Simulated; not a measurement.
# How long does RPA@PBE take for KI2?

KI2 has 3 atoms, and is taken here with a charge of −1 and with spin multiplicity 5, which need not be its ground state. A run at the RPA@PBE/def2-TZVPD level (154 basis functions) took 85 s, on 4 threads of an AMD EPYC 7B13 (Zen 3), building on an earlier run. Every run below took under five minutes.

No bond of normal length joins K, I and I, which come within 4.52 Å. Single points, run with an electronic-structure code. Settings: def2-TZVPD (154 functions); unrestricted; no search from other starts; core potential; started from an earlier run. Hardware for each run: 4 threads of an AMD EPYC 7B13 (Zen 3).

| Method | Energy (hartree) | Correlation energy (hartree) | Wall time | Notes |
| --- | --- | --- | --- | --- |
| PBE-D4 | −1195.02729 | – | 19 s |  |
| r²SCAN-D4 | −1195.45928 | – | 22 s |  |
| HF | −1192.45904 | – | 29 s |  |
| CAM-B3LYP-D4 | −1195.30197 | – | 33 s |  |
| PBE0-D4 | −1195.12855 | – | 54 s |  |
| ωB97X-V | −1195.15058 | – | 71 s |  |
| MP2 | −1193.55961 | −1.10057 | 39 s | 13 frozen orbitals |
| RPA@PBE | −1193.89359 | −1.46546 | 85 s | 13 frozen orbitals |

No ratio to PBE-D4 is drawn for the higher levels, because of a start from an earlier run. The highest filled level lies above zero in at least one run, where the extra charge is then held only by the finite basis.

The RPA@PBE run was launched with `dft run in.yaml --threads 4 --pin off --events-out ev --progress --plain --max-ram 3916MiB`.

Times are wall-clock times, each measured once on a shared host, where other jobs can slow it. The times of the program are those of a development build of December 2026. The results hold for the settings shown, and need not be converged.
